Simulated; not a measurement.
# Timings for C2H3ClMg: PBE, CCSD(T) and more

C2H3ClMg (SMILES [MgH][CH]=CCl) has 7 atoms, and is taken here as neutral and with spin multiplicity 1. A run at the CCSD(T)/def2-TZVPP level (178 basis functions) needed 61 s, on 2 threads of an Arm Neoverse V1. Every run below took under five minutes.

Neighbour distances include: C–Cl 1.75 Å, Mg–C 2.07 Å, C–C 1.33 Å, Mg–H 1.70 Å. Single points, run with an electronic-structure code. Settings: def2-TZVPP (178 functions). Hardware for each run: 2 threads of an Arm Neoverse V1.

| Method | Energy (hartree) | Correlation energy (hartree) | HOMO–LUMO gap (eV) | Wall time | Notes |
| --- | --- | --- | --- | --- | --- |
| PBE-D4 | −737.87472 | – | – | 2.0 s |  |
| r²SCAN-D4 | −738.18199 | – | – | 4.5 s |  |
| B3LYP-D4 | −738.33786 | – | – | 2.7 s |  |
| PBE0-D4 | −737.93547 | – | 6.35 | 2.7 s |  |
| ωB97M-V | −738.21508 | – | – | 9.5 s |  |
| CCSD(T) | −737.36529 | −0.78511 | – | 61 s | 8 frozen orbitals |

With matching settings and hardware, r²SCAN-D4 took about 2.2 times as long as PBE-D4, ωB97M-V about 4.6 times and CCSD(T) about 30 times.

The CCSD(T) run was launched with `dft run in.yaml --threads 2 --pin off --events-out ev --progress --plain --max-ram 4352MiB`.

Times are wall-clock times, each measured once on a host shared with other jobs, which makes it rough. The times of the program are those of a development build of December 2026. Unless noted, its times include a search for a lower state from other starts. The results hold for the settings shown, and need not be converged.
